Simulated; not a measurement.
# C2H9N2P at 11 levels of theory: results, times and hardware

C2H9N2P (SMILES CCNPN) has 14 atoms, and is taken here as neutral and with spin multiplicity 1. A run at the CCSD(T)/def2-TZVPP level (292 basis functions) finished in 5.7 min, on 4 threads of an Arm Neoverse V1. Every run below took under ten minutes.

Neighbour distances include: P–N 1.69 to 1.70 Å, C–N 1.45 Å, C–C 1.52 Å, P–H 1.42 Å. Single points, run with an electronic-structure code. Each run used 4 threads of an Arm Neoverse V1.

| Method | Basis | Energy (hartree) | Correlation energy (hartree) | HOMO–LUMO gap (eV) | Dipole (D) | Wall time | Notes |
| --- | --- | --- | --- | --- | --- | --- | --- |
| LDA | def2-TZVPP (292 functions) | −529.66202 | – | 5.15 | – | 1.6 s |  |
| BLYP-D4 | def2-TZVPP (292 functions) | −532.52084 | – | 5.08 | – | 2.6 s |  |
| B97M-V | def2-TZVPP (292 functions) | −532.48382 | – | 5.69 | – | 12 s |  |
| r²SCAN-D4 | def2-TZVPP (292 functions) | −532.45296 | – | 5.90 | 2.64 | 6.0 s | also forces |
| HSE06-D4 | def2-TZVPP (292 functions) | −532.22543 | – | 6.56 | – | 8.0 s |  |
| PBE0-D4 | def2-TZVPP (292 functions) | −532.24396 | – | 7.34 | – | 3.6 s |  |
| r²SCANh-D4 | def2-TZVPP (292 functions) | −532.44312 | – | 6.69 | – | 8.0 s |  |
| B2PLYP | def2-TZVPP (292 functions) | −532.30112 | – | – | – | 9.0 s | 9 frozen orbitals |
| MP2 | def2-QZVPP (568 functions) | −531.73752 | −1.00019 | – | – | 53 s | 9 frozen orbitals |
| RPA@PBE | def2-TZVPP (292 functions) | −532.21200 | −1.55180 | – | – | 8.0 s | 9 frozen orbitals |
| CCSD(T) | def2-TZVPP (292 functions) | −531.74296 | −1.02547 | – | – | 5.7 min | 9 frozen orbitals |

At the same numerical settings on the same kind of machine, B2PLYP/def2-TZVPP took about 5.8 times as long as LDA/def2-TZVPP, RPA@PBE/def2-TZVPP about 5.2 times and CCSD(T)/def2-TZVPP about 220 times. No ratio to LDA/def2-TZVPP is drawn for r²SCAN-D4/def2-TZVPP or MP2/def2-QZVPP, since the runs differ in settings.

The CCSD(T)/def2-TZVPP run was launched with `dft run in.yaml --threads 4 --pin off --events-out ev --progress --plain --max-ram 10444MiB`.

Times are wall-clock times, each measured once on a shared host, where other jobs can slow it. The program was a development build of December 2026, and later builds may differ in speed. Unless noted, its times include a search for a lower state from other starts. Results belong to these settings; their convergence is not shown here.
